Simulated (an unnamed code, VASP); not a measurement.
# Sr5Ca3F16: PBEsol and HSE06

The system is an interface cell of composition Sr5Ca3F16. A run at the HSE06 level (24 atoms, 4×4×1 k mesh) took 75 s in the unnamed code, on 7 threads of an Arm Neoverse V2.

Cell: 24 atoms, edges of 4.072, 4.072 and 22.293 Å, angles of 90°. Single point with forces, populations and analysis of states, run with the unnamed code. Settings: plane waves to 420 eV with PAW; a 4×4×1 k mesh; no spin polarisation. HSE06 took 75 s on 7 threads of an Arm Neoverse V2. Result: gap 8.76 eV.

The cell is the same as above. Single point with forces and stress, run with VASP 6.6.1. Settings: plane waves to 520 eV with PAW (Ca_sv, F, Sr_sv); a 6×6×1 k mesh; no spin polarisation. PBEsol result: gap 6.52 eV, largest force 0.012 eV/Å.

The HSE06 run was launched with `dft run in.yaml --threads 7 --pin off --max-ram 13300MiB --runs-dir r --events-out ev --progress --plain`.

Times are wall-clock times, each measured once on a host shared with other jobs, which makes it rough. The unnamed code was a development build of December 2026, and later builds may differ in speed. Gaps lie between the cell's highest filled and lowest empty level on the k mesh. Results belong to these settings; their convergence is not shown here.
